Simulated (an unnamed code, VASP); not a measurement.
# Timings for Rb2NaH3: PBEsol and r²SCAN

The system is a crystal of composition Rb2NaH3. A relaxation of cell and atoms at the r²SCAN+rVV10 level (6 atoms, 6×6×2 k mesh) needed 35 min in VASP, with 1 MPI rank on an Intel Xeon.

Starting cell: 6 atoms, space group Amm2, edges of 3.887, 3.745 and 10.113 Å, angles of 90°, 101.1° and 90°, 24.08 Å³ per atom. Relaxation of cell and atoms, run with VASP 6.6.1. Settings: plane waves to 550 eV with PAW (H, Na_pv, Rb_sv); a 6×6×2 k mesh; no spin polarisation. r²SCAN+rVV10 took 35 min with 1 MPI rank on an Intel Xeon. Result: relaxed volume 24.32 Å³/atom, gap 2.86 eV.

The time of r²SCAN+rVV10 includes a first relaxation with PBE, which took 6.0 min.

Starting cell: 6 atoms, edges of 4.629, 4.064 and 8.215 Å, angles of 90°, 90.1° and 90°, 25.76 Å³ per atom. Relaxation of cell and atoms, run with the unnamed code. Settings: plane waves to 420 eV with PAW; a 4×6×4 k mesh; no spin polarisation; PBEsol. Result: relaxed volume 24.08 Å³/atom, gap 2.41 eV.

Each step of the r²SCAN+rVV10 run was launched with `mpirun -np 1 vasp_std > vasp.out`.

Times are wall-clock times, each measured once on a host shared with other jobs, which makes it rough. The unnamed code was a development build of December 2026. Gaps are read on the k mesh, which can miss the band edges. The results hold for the settings shown, and need not be converged.
